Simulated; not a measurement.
# How long does CCSD(T) take for CH6AlCl2P?

CH6AlCl2P (SMILES [CH3][Al-]([PH3+])([Cl])[Cl]) has 11 atoms, and is taken here as neutral and with spin multiplicity 1. A run at the CCSD(T)/def2-TZVPP level (283 basis functions) needed 3.5 min, on 4 threads of an Arm Neoverse V2.

Neighbour distances include: Al–Cl 2.13 Å, Al–P 2.52 Å, Al–C 1.94 Å, P–H 1.41 Å. Single points, computed with an electronic-structure code. Each run used 4 threads of an Arm Neoverse V2.

| Method | Basis | Energy (hartree) | Correlation energy (hartree) | HOMO–LUMO gap (eV) | Dipole (D) | Wall time | Notes |
| --- | --- | --- | --- | --- | --- | --- | --- |
| LDA | def2-TZVPP (283 functions) | −1540.41724 | – | 5.24 | – | 1.6 s |  |
| revPBE-D4 | def2-TZVPP (283 functions) | −1545.84361 | – | 5.26 | – | 2.6 s |  |
| B97M-V | def2-TZVPP (283 functions) | −1545.74084 | – | 5.73 | – | 13 s |  |
| r²SCAN-D4 | def2-TZVPP (283 functions) | −1545.98835 | – | 5.79 | 5.04 | 6.5 s | also forces |
| CAM-B3LYP-D4 | def2-TZVPP (283 functions) | −1546.14734 | – | 9.85 | – | 5.5 s |  |
| HSE06-D4 | def2-TZVPP (283 functions) | −1545.50116 | – | 6.64 | – | 5.0 s |  |
| PBE0-D4 | def2-TZVPP (283 functions) | −1545.53311 | – | 7.41 | – | 4.6 s |  |
| PBE-QIDH | def2-TZVPP (283 functions) | −1545.18290 | – | – | – | 7.0 s | 21 frozen orbitals |
| MP2 | def2-QZVPP (517 functions) | −1544.16724 | −0.87417 | – | – | 25 s | 21 frozen orbitals |
| RPA@PBE | def2-TZVPP (283 functions) | −1544.57606 | −1.39066 | – | – | 6.0 s | 21 frozen orbitals |
| CCSD(T) | def2-TZVPP (283 functions) | −1544.16140 | −0.91294 | – | – | 3.5 min | 21 frozen orbitals |

With matching settings and hardware, PBE-QIDH/def2-TZVPP took about 4.2 times as long as LDA/def2-TZVPP, RPA@PBE/def2-TZVPP about 3.6 times and CCSD(T)/def2-TZVPP about 130 times. No ratio to LDA/def2-TZVPP is drawn for r²SCAN-D4/def2-TZVPP or MP2/def2-QZVPP, since the runs differ in settings.

The CCSD(T)/def2-TZVPP run was launched with `dft run in.yaml --threads 4 --pin off --events-out ev --progress --plain --max-ram 10444MiB`.

Times are wall-clock times, each measured once on a host shared with other jobs, which makes it rough. The program was a development build of December 2026, and later builds may differ in speed. Unless noted, its times include a search for a lower state from other starts. The results hold for the settings shown, and need not be converged.
